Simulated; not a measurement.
# How long does r²SCAN take for Si2N2HF?

Si2N2HF (SMILES N#[Si][Si](=N)F) has 6 atoms, and is taken here as neutral and with spin multiplicity 1. A run at the r²SCAN-D4/def2-SVP level (83 basis functions) finished in 1.4 s, on 2 threads of an Arm Neoverse V2. Every run below took under ten seconds.

Neighbour distances: Si–Si 2.27 Å, Si–F 1.62 Å, Si–N 1.56 to 1.61 Å, N–H 1.01 Å. Single points, computed with an electronic-structure code. Each run used 2 threads of an Arm Neoverse V2.
- r²SCAN-D4 (def2-SVP, 83 functions; no search from other starts): 1.4 s; energy −788.34281 hartree, HOMO–LUMO gap 2.98 eV
- HF (STO-3G, 34 functions): 0.18 s; energy −777.07492 hartree

No ratio is drawn from the two times, since the runs differ in settings.

The r²SCAN-D4/def2-SVP run was launched with `dft run input.yaml --threads 2 --pin off --max-ram 4350MiB --events-out events.jsonl --progress --plain --runs-dir runs`.

Each time is the wall time of a single run on a shared host, where other jobs can slow it. The times of the program are those of a development build of December 2026. Unless noted, its times include a search for a lower state from other starts. Results belong to these settings; their convergence is not shown here.
